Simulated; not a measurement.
# How long does r²SCAN take for AlGeNH5OF?

AlGeNH5OF (SMILES [NH2][GeH2][O][AlH][F]) has 10 atoms, and is taken here as neutral and with spin multiplicity 1. A run at the r²SCAN-D4/def2-SVP level (117 basis functions) took 2.5 s, on 2 threads of an Arm Neoverse V1. Every run below took under ten seconds.

Neighbour distances include: Ge–O 1.77 Å, Ge–N 1.79 Å, Al–F 1.65 Å, Al–O 1.66 Å. Single points, run with an electronic-structure code. Each one ran with 2 threads of an Arm Neoverse V1.

| Method | Basis | Energy (hartree) | Wall time | Notes |
| --- | --- | --- | --- | --- |
| r²SCAN-D4 | def2-SVP (117 functions) | −2551.75412 | 2.5 s | no search from other starts |
| HF | STO-3G (47 functions) | −2519.41605 | 0.24 s |  |

No cost ratio is given, since the runs differ in settings.

The r²SCAN-D4/def2-SVP run was launched with `dft run input.yaml --threads 2 --pin off --max-ram 4350MiB --events-out events.jsonl --progress --plain --runs-dir runs`.

Each time is the wall time of a single run on a host shared with other jobs, which makes it rough. The program was a development build of December 2026, and later builds may differ in speed. Unless noted, its times include a search for a lower state from other starts. The results hold for the settings shown, and need not be converged.
